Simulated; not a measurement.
BSiH4I: results and run times by method

BSiH4I has 7 atoms, and is taken here as neutral and with spin multiplicity 1. A run at the CCSD(T)/def2-TZVPP level (179 basis functions) needed 73 s, on 2 threads of an Arm Neoverse V2. Every run below took under five minutes.

Neighbour distances include: Si–I 2.66 Å, B–Si 1.95 Å, I–H 1.63 Å, Si–H 1.51 Å. Single points, run with an electronic-structure code. Settings: def2-TZVPP (179 functions); core potential. Each one ran with 2 threads of an Arm Neoverse V2.

Method     Energy (hartree)  Correlation energy (hartree)  HOMO–LUMO gap (eV)  Wall time  Notes
PBE-D4     −614.17086        –                             –                   1.9 s
r²SCAN-D4  −614.44203        –                             –                   4.7 s
B3LYP-D4   −614.50949        –                             –                   2.6 s
PBE0-D4    −614.22866        –                             3.92                2.8 s
ωB97M-V    −614.30577        –                             –                   11 s
CCSD(T)    −613.27996        −0.76427                      –                   73 s       10 frozen orbitals

With matching settings and hardware, r²SCAN-D4 took about 2.5 times as long as PBE-D4, ωB97M-V about 5.5 times and CCSD(T) about 38 times.

The CCSD(T) run was launched with:
    dft run in.yaml --threads 2 --pin off --events-out ev --progress --plain --max-ram 4352MiB

Times are wall-clock times, each measured once on a shared host, where other jobs can slow it. The program was a development build of December 2026, and later builds may differ in speed. Unless noted, its times include a search for a lower state from other starts. The results hold for the settings shown, and need not be converged.
